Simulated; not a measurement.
# Timings for C3H10SSi: r²SCAN, CCSD(T) and more

C3H10SSi (SMILES CC[SiH](C)S) has 15 atoms, and is taken here as neutral and with spin multiplicity 1. A run at the CCSD(T)/def2-SVP level (128 basis functions) needed 38 s, on 2 threads of an AMD EPYC (Zen 3). Every run below took under a minute.

Neighbour distances include: Si–S 2.18 Å, Si–C 1.88 to 1.89 Å, C–C 1.53 Å, S–H 1.35 Å. Single points, computed with an electronic-structure code. Hardware for each run: 2 threads of an AMD EPYC (Zen 3).

| Method | Basis | Energy (hartree) | Correlation energy (hartree) | Wall time | Notes |
| --- | --- | --- | --- | --- | --- |
| MP2 | def2-TZVPP (317 functions) | −806.84931 | −0.83982 | 26 s | 13 frozen orbitals |
| CCSD(T) | def2-SVP (128 functions) | −806.40480 | −0.76656 | 38 s | 13 frozen orbitals |

No cost ratio is given, since the runs differ in settings.

Another geometry was used too. Neighbour distances include: Si–S 2.17 Å, Si–C 1.89 to 1.90 Å, C–C 1.52 Å, S–H 1.32 Å. Single point, run with an electronic-structure code. Settings: def2-SVP (128 functions); no search from other starts. r²SCAN-D4 took 5.7 s on 2 threads of an AMD EPYC (Zen 3). Result: energy −807.63583 hartree, HOMO–LUMO gap 6.51 eV.

The CCSD(T)/def2-SVP run was launched with `dft run input.yaml --threads 2 --pin off --max-ram 5220MiB --events-out events.jsonl --progress --plain --runs-dir runs`.

Times are wall-clock times, each measured once on a shared host, where other jobs can slow it. The times of the program are those of a development build of December 2026. Unless noted, its times include a search for a lower state from other starts. The results hold for the settings shown, and need not be converged.
